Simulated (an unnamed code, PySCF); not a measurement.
C7H6: results and run times by method

C7H6 (SMILES C#CC1=CCC=C1) has 13 atoms, and is taken here as neutral and with spin multiplicity 1. A run at the CCSD(T)/def2-SVP level (128 basis functions) took 23 s in the unnamed code, on 2 threads of an Intel Xeon at 2.7 GHz.

Neighbour distances: C–C 1.20 to 1.49 Å, C–H 1.06 to 1.10 Å. Single points, run with the unnamed code. Settings: def2-TZVPP. Each run used 4 threads of an Arm Neoverse V1.

Method     Energy (hartree)  Wall time  Notes
LDA        −267.84327        2.0 s
PBE-D4     −270.00424        3.4 s
r²SCAN-D4  −270.18805        7.1 s
B3LYP-D4   −270.37553        4.3 s
PBE0-D4    −270.02704        4.0 s
ωB97M-V    −270.23820        13 s
B2PLYP     −270.10931        11 s       7 frozen orbitals

With matching settings and hardware, r²SCAN-D4 took about 2.1 times as long as PBE-D4, ωB97M-V about 3.7 times and B2PLYP about 3.2 times.

Another geometry was used too. Neighbour distances: C–C 1.22 to 1.50 Å, C–H 1.07 to 1.11 Å. Single points, run with the unnamed code. Each one ran with 2 threads of an Intel Xeon at 2.7 GHz.

Method   Basis                     Energy (hartree)  Correlation energy (hartree)  Wall time  Notes
MP2      def2-TZVPP                −269.65827        −1.09569                      14 s       7 frozen orbitals
CCSD(T)  def2-SVP (128 functions)  −269.26429        −0.99587                      23 s       7 frozen orbitals

No cost ratio is given, since the runs differ in settings.

Another geometry was used too. Neighbour distances: C–C 1.20 to 1.49 Å, C–H 1.05 to 1.09 Å. NMR calculations, computed with PySCF 2.14.0 (with in-house routines). Settings: density fitting. Hardware for each run: 1 thread of an Arm Neoverse V1.

Method  Basis                        Mean C shielding (ppm)  Mean H shielding (ppm)  HOMO–LUMO gap (eV)  Notes
B97-D   aug-cc-pVDZ (215 functions)  92.2                    27.00                   3.46
PBE0    pcSseg-1 (149 functions)     74.3                    26.76                   5.37                also field gradients and fields on a grid

The CCSD(T)/def2-SVP run was launched with:
    dft run input.yaml --threads 2 --pin off --max-ram 4350MiB --events-out events.jsonl --progress --plain --runs-dir runs

Times are wall-clock times, each measured once on a shared host, where other jobs can slow it. The unnamed code was a development build of December 2026, and later builds may differ in speed. Unless noted, its times include a search for a lower state from other starts. Results belong to these settings; their convergence is not shown here.
